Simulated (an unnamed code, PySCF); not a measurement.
# What PBE and CCSD(T) cost for C6H6

C6H6 has 12 atoms, and is taken here with a charge of +1 and with spin multiplicity 2. A run at the CCSD(T)/def2-SVP level (114 basis functions) took 2.3 min in the unnamed code, on 1 thread of an Intel Xeon 6975P-C (Granite Rapids).

Neighbour distances: C–C 1.39 Å, C–H 1.08 Å. Single points, run with the unnamed code. Settings: def2-SVP (114 functions); unrestricted. Each one ran with 1 thread of an Intel Xeon 6975P-C (Granite Rapids).

| Method | Energy (hartree) | Correlation energy (hartree) | Wall time | Notes |
| --- | --- | --- | --- | --- |
| BLYP | −231.63086 | – | 32 s |  |
| PBE | −231.42917 | – | 29 s |  |
| r²SCAN | −231.59437 | – | 3.0 min |  |
| HF | −230.24067 | – | 21 s |  |
| B3LYP | −231.74242 | – | 51 s |  |
| PBE0 | −231.45851 | – | 45 s |  |
| ωB97M-V | −231.62769 | – | 3.9 min |  |
| B2PLYP | −231.47685 | – | 42 s | 6 frozen orbitals |
| MP2 | −230.96321 | −0.72255 | 17 s | 6 frozen orbitals |
| RPA@PBE | −231.39474 | −1.20190 | 50 s | 6 frozen orbitals |
| CCSD(T) | −231.05107 | −0.81040 | 2.3 min | 6 frozen orbitals |

No ratio to PBE is drawn for the higher levels, because of different settings or searches for a lower state. MP2 gives 89 % of the correlation energy of CCSD(T).

Another geometry was used too. Neighbour distances: C–C 1.38 Å, C–H 1.08 Å. Single points, run with PySCF 2.14.0. Settings: def2-SVP (114 functions); unrestricted. Hardware for each run: 1 thread of an Arm Neoverse V1.

| Method | Energy (hartree) | Notes |
| --- | --- | --- |
| PBE | −231.42759 |  |
| r²SCAN | −231.59317 |  |
| B3LYP | −231.74115 |  |
| B2PLYP | −231.47573 | 6 frozen orbitals |

The CCSD(T) run was launched with `dft run job.yaml --threads 1 --pin off --max-ram 3480MiB --events-out events.jsonl --progress --plain --runs-dir runs`.

Each time is the wall time of a single run on a shared host, where other jobs can slow it. The unnamed code was a development build of December 2026, and later builds may differ in speed. Unless noted, its times include a search for a lower state from other starts. Results belong to these settings; their convergence is not shown here.
